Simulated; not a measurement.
# The cost of calculations on C2H3Cl2In

C2H3Cl2In has 8 atoms, and is taken here as neutral and with spin multiplicity 1. A run at the CCSD(T)/def2-SVP level (105 basis functions) finished in 13 s, on 2 threads of an Arm Neoverse V2.

Neighbour distances include: In–Cl 2.97 Å, In–C 2.35 Å, C–Cl 1.83 to 1.84 Å, C–C 1.49 Å. Single points, run with an electronic-structure code. Settings: core potential. Hardware for each run: 2 threads of an Arm Neoverse V2.
- MP2 (def2-TZVPP, 238 functions; 16 frozen orbitals): 9.0 s; energy −1186.73906 hartree, correlation energy −0.99556 hartree
- CCSD(T) (def2-SVP, 105 functions; 16 frozen orbitals): 13 s; energy −1186.02625 hartree, correlation energy −0.68939 hartree

No ratio is drawn from the two times, since the runs differ in settings.

Another geometry was used too. Neighbour distances include: In–Cl 2.63 Å, In–C 2.42 Å, C–Cl 1.84 Å, C–C 1.48 Å. Single point, run with an electronic-structure code. Settings: def2-SVP (105 functions); no search from other starts; core potential. r²SCAN-D4 took 2.7 s on 2 threads of an Arm Neoverse V2. Result: energy −1188.16503 hartree, HOMO–LUMO gap 3.13 eV.

The CCSD(T)/def2-SVP run was launched with `dft run input.yaml --threads 2 --pin off --max-ram 5220MiB --events-out events.jsonl --progress --plain --runs-dir runs`.

Times are wall-clock times, each measured once on a shared host, where other jobs can slow it. The times of the program are those of a development build of December 2026. Unless noted, its times include a search for a lower state from other starts. Results belong to these settings; their convergence is not shown here.
